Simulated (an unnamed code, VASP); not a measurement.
# What HSE06 cost for Be10Se2S8

The system is an interface cell of composition Be10Se2S8. A run at the HSE06+SOC level (20 atoms, 4×4×1 k mesh) finished in 4.4 min in the unnamed code, on 7 threads of an Arm Neoverse V2.

Cell: 20 atoms, edges of 3.627, 3.627 and 23.463 Å, angles of 90°. Single point with forces, populations and analysis of states, run with the unnamed code. Settings: plane waves to 420 eV with PAW; a 4×4×1 k mesh; noncollinear spin. HSE06+SOC took 4.4 min on 7 threads of an Arm Neoverse V2. Result: gap 3.28 eV, largest force 0.023 eV/Å.

The cell is the same as above. Single point with forces, stress and fields on a grid, computed with VASP 6.6.1. Settings: plane waves to 520 eV with PAW (Be, S, Se); a 6×6×1 k mesh; no spin polarisation; PBEsol. Result: gap 2.26 eV, largest force 0.012 eV/Å.

The HSE06+SOC run was launched with `dft run in.yaml --threads 7 --pin off --max-ram 13300MiB --runs-dir r --events-out ev --progress --plain`.

Each time is the wall time of a single run on a host shared with other jobs, which makes it rough. The unnamed code was a development build of December 2026, and later builds may differ in speed. With spin, its times can include a search for a lower state. Gaps lie between the cell's highest filled and lowest empty level on the k mesh. The results hold for the settings shown, and need not be converged.
